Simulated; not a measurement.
# Sn32Te31: results and run times by method

The system is a supercell of composition Sn32Te31. A run at the HSE06 level (63 atoms, 1×1×1 shifted k mesh) needed 66 s, on one NVIDIA H100 GPU and 11 threads of an AMD EPYC 7R13 (Zen 3). Every run below took under five minutes.

Cell: 63 atoms, edges of 12.569 Å, angles of 90°, 31.52 Å³ per atom. Single points with forces, populations and analysis of states, computed with an electronic-structure code. Settings: a 1×1×1 shifted k mesh; no spin polarisation; symmetry off. Each run used one NVIDIA H100 GPU and 11 threads of an AMD EPYC 7R13 (Zen 3).
- r²SCAN (plane waves to 500 eV with PAW): 8.8 s; gap 0.87 eV, largest force 0.101 eV/Å
- HSE06 (plane waves to 420 eV with PAW; also fields on a grid): 66 s; largest force 0.100 eV/Å

No cost ratio is given, since the runs differ in settings. At one k point in this cell, the results of HSE06 may be off.

The HSE06 run was launched with `dft run in.yaml --threads 11 --pin off --max-ram 161500MiB --runs-dir r --events-out ev --progress --plain --backend cuda --devices 0, --max-vram 75GiB`.

Times are wall-clock times, each measured once on a shared host, where other jobs can slow it. Other jobs may have used the GPU too. The program was a development build of December 2026, and later builds may differ in speed. Gaps lie between the cell's highest filled and lowest empty level on the k mesh. The results hold for the settings shown, and need not be converged.
